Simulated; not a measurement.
# Timings for C3H8GeSi: r²SCAN, CCSD(T) and more

C3H8GeSi (SMILES C#C[SiH2][GeH2][CH3]) has 13 atoms, and is taken here as neutral and with spin multiplicity 1. A run at the CCSD(T)/def2-SVP level (132 basis functions) took 17 s, on 2 threads of an Intel Xeon Platinum 8488C (Sapphire Rapids).

Neighbour distances include: Ge–Si 2.38 Å, Ge–C 1.96 Å, Si–C 1.83 Å, C–C 1.22 Å. Single points, computed with an electronic-structure code. Each one ran with 2 threads of an Intel Xeon Platinum 8488C (Sapphire Rapids).

| Method | Basis | Energy (hartree) | Correlation energy (hartree) | Wall time | Notes |
| --- | --- | --- | --- | --- | --- |
| MP2 | def2-TZVPP (295 functions) | −2483.43374 | −0.86800 | 11 s | 17 frozen orbitals |
| CCSD(T) | def2-SVP (132 functions) | −2482.87563 | −0.80905 | 17 s | 17 frozen orbitals |

No cost ratio is given, since the runs differ in settings.

Another geometry was used too. Neighbour distances include: Ge–Si 2.35 Å, Ge–C 1.97 Å, Si–C 1.85 Å, C–C 1.20 Å. Single point, computed with an electronic-structure code. Settings: def2-SVP (132 functions); no search from other starts. r²SCAN-D4 took 1.9 s on 2 threads of an Intel Xeon Platinum 8488C (Sapphire Rapids). Result: energy −2485.01621 hartree, HOMO–LUMO gap 6.18 eV.

The CCSD(T)/def2-SVP run was launched with `dft run input.yaml --threads 2 --pin off --max-ram 5220MiB --events-out events.jsonl --progress --plain --runs-dir runs`.

Each time is the wall time of a single run on a host shared with other jobs, which makes it rough. The program was a development build of December 2026, and later builds may differ in speed. Unless noted, its times include a search for a lower state from other starts. The results hold for the settings shown, and need not be converged.
